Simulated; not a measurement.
# The cost of calculations on BSiOCl

BSiOCl has 4 atoms, and is taken here as neutral and with spin multiplicity 1. A run at the CCSD(T)/def2-TZVPP level (146 basis functions) needed 13 s, on 2 threads of an Arm Neoverse V2. Every run below took under a minute.

Neighbour distances: Si–Cl 2.07 Å, B–Si 2.06 Å, B–O 1.20 Å. Single points, computed with an electronic-structure code. Settings: def2-TZVPP (146 functions). Hardware for each run: 2 threads of an Arm Neoverse V2.

| Method | Energy (hartree) | Correlation energy (hartree) | HOMO–LUMO gap (eV) | Wall time | Notes |
| --- | --- | --- | --- | --- | --- |
| PBE-D4 | −849.42836 | – | – | 1.0 s |  |
| r²SCAN-D4 | −849.75807 | – | – | 2.6 s |  |
| B3LYP-D4 | −849.91709 | – | – | 1.6 s |  |
| PBE0-D4 | −849.48424 | – | 3.75 | 1.6 s |  |
| ωB97M-V | −849.81180 | – | – | 5.5 s |  |
| CCSD(T) | −848.74304 | −0.65618 | – | 13 s | 12 frozen orbitals |

With matching settings and hardware, r²SCAN-D4 took about 2.6 times as long as PBE-D4, ωB97M-V about 5.5 times and CCSD(T) about 13 times.

The CCSD(T) run was launched with `dft run in.yaml --threads 2 --pin off --events-out ev --progress --plain --max-ram 4352MiB`.

Times are wall-clock times, each measured once on a shared host, where other jobs can slow it. The times of the program are those of a development build of December 2026. Unless noted, its times include a search for a lower state from other starts. The results hold for the settings shown, and need not be converged.
